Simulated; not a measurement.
# Ca33O31: results and run times by method

The system is a supercell of composition Ca33O31 with a charge of +3 per cell. A run at the HSE06 level (64 atoms, 1×1×1 shifted k mesh) needed 24 s, on one NVIDIA GB200 GPU and 8 threads of an Arm Neoverse V2.

Cell: 64 atoms, edges of 9.535 Å, angles of 90°, 13.55 Å³ per atom. Single point with forces, populations and analysis of states, computed with an electronic-structure code. Settings: plane waves to 420 eV with PAW; a 1×1×1 shifted k mesh; spin-polarised; symmetry off. HSE06 took 24 s on one NVIDIA GB200 GPU and 8 threads of an Arm Neoverse V2. Result: gap 2.29 eV, largest force 0.099 eV/Å, net moment 1.00 μB.

Starting cell: 64 atoms, edges of 9.535 Å, angles of 90°, 13.55 Å³ per atom. Its atoms' positions may differ from those above. Relaxation of the atoms, run with an electronic-structure code. Further output: populations. Settings: plane waves to 420 eV with PAW; a 1×1×1 shifted k mesh; spin-polarised; symmetry off. PBEsol took 11 s on one NVIDIA GB200 GPU and 8 threads of an Arm Neoverse V2. Result: gap 1.40 eV, net moment 1.00 μB.

The HSE06 run was launched with `dft run in.yaml --threads 8 --pin off --max-ram 118750MiB --runs-dir r --events-out ev --progress --plain --backend cuda --devices 0, --max-vram 170GiB`.

Times are wall-clock times, each measured once on a host shared with other jobs, which makes it rough. Other jobs may have used the GPU too. The times of the program are those of a development build of December 2026. With spin, its times can include a search for a lower state. Gaps lie between the cell's highest filled and lowest empty level on the k mesh. Results belong to these settings; their convergence is not shown here.
